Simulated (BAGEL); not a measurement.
# CH6BClSi: results and run times by method

CH6BClSi (SMILES [SiH3]CBCl) has 10 atoms, and is taken here as neutral and with spin multiplicity 1. A run at the B3LYP/6-31G* level (76 basis functions) finished in 14 s in BAGEL, on 1 thread of an Intel Xeon Platinum 8375C (Ice Lake). Every run below took under a minute.

Neighbour distances include: B–Cl 1.70 Å, Si–C 1.92 Å, B–C 1.55 Å, Si–H 1.46 to 1.47 Å. Single points, run with BAGEL 1.2.2. Settings: 6-31G* (76 functions); density fitting with qzvpp-jkfit. Hardware for each run: 1 thread of an Intel Xeon Platinum 8375C (Ice Lake).
- HF: 1.8 s; energy −814.47989 hartree, HOMO–LUMO gap 14.25 eV, dipole 1.50 D
- B3LYP: 14 s; energy −816.29223 hartree, HOMO–LUMO gap 6.83 eV, dipole 1.34 D
- PBE0: 13 s; energy −815.88804 hartree, HOMO–LUMO gap 7.24 eV, dipole 1.38 D

No ratio to HF is drawn for B3LYP or PBE0, because of a very short run.

The B3LYP run was launched with `BAGEL_NUM_THREADS=1 BAGEL input.json > input.out`.

Times are wall-clock times, each measured once on a shared host, where other jobs can slow it. The results hold for the settings shown, and need not be converged.
